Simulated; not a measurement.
# Timings for GeSi2NH: HF and r²SCAN

GeSi2NH (SMILES [SiH]#[Si][N+]#[Ge-]) has 5 atoms, and is taken here as neutral and with spin multiplicity 1. A run at the r²SCAN-D4/def2-SVP level (87 basis functions) took 1.3 s, on 2 threads of an Intel Xeon Platinum 8375C (Ice Lake). Every run below took under ten seconds.

Neighbour distances: Ge–N 1.65 Å, Si–Si 2.27 Å, Si–N 1.72 Å, Si–H 1.53 Å. Single points, run with an electronic-structure code. Hardware for each run: 2 threads of an Intel Xeon Platinum 8375C (Ice Lake).

| Method | Basis | Energy (hartree) | HOMO–LUMO gap (eV) | Wall time | Notes |
| --- | --- | --- | --- | --- | --- |
| r²SCAN-D4 | def2-SVP (87 functions) | −2710.67169 | 0.81 | 1.3 s | no search from other starts |
| HF | STO-3G (42 functions) | −2677.15626 | – | 0.36 s |  |

No ratio is drawn from the two times, since the runs differ in settings.

The r²SCAN-D4/def2-SVP run was launched with `dft run input.yaml --threads 2 --pin off --max-ram 4350MiB --events-out events.jsonl --progress --plain --runs-dir runs`.

Times are wall-clock times, each measured once on a host shared with other jobs, which makes it rough. The times of the program are those of a development build of December 2026. Unless noted, its times include a search for a lower state from other starts. Results belong to these settings; their convergence is not shown here.
